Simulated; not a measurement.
# The cost of calculations on Pb31SbS32

The system is a supercell of composition Pb31SbS32 with a charge of −1 per cell. A run at the HSE06 level (64 atoms, 1×1×1 shifted k mesh) took 30 s, on one NVIDIA GB200 GPU and 8 threads of an Arm Neoverse V2. Every run below took under a minute.

Cell: 64 atoms, edges of 11.800 Å, angles of 90°, 25.67 Å³ per atom. Single point with forces, populations and analysis of states, run with an electronic-structure code. Settings: plane waves to 420 eV with PAW; a 1×1×1 shifted k mesh; no spin polarisation; symmetry off. HSE06 took 30 s on one NVIDIA GB200 GPU and 8 threads of an Arm Neoverse V2. Result: largest force 0.165 eV/Å.

At one k point in this cell, the results of HSE06 may be off.

Starting cell: 64 atoms, edges of 11.800 Å, angles of 90°, 25.67 Å³ per atom. Its atoms' positions may differ from those above. Relaxation of the atoms, run with an electronic-structure code. Further output: populations. Settings: plane waves to 420 eV with PAW; a 1×1×1 shifted k mesh; no spin polarisation; symmetry off. PBEsol took 7.3 s on one NVIDIA GB200 GPU and 8 threads of an Arm Neoverse V2. Result: gap 0.25 eV.

The HSE06 run was launched with `dft run in.yaml --threads 8 --pin off --max-ram 118750MiB --runs-dir r --events-out ev --progress --plain --backend cuda --devices 0, --max-vram 170GiB`.

Times are wall-clock times, each measured once on a host shared with other jobs, which makes it rough. Other jobs may have used the GPU too. The program was a development build of December 2026, and later builds may differ in speed. Gaps lie between the cell's highest filled and lowest empty level on the k mesh. Results belong to these settings; their convergence is not shown here.
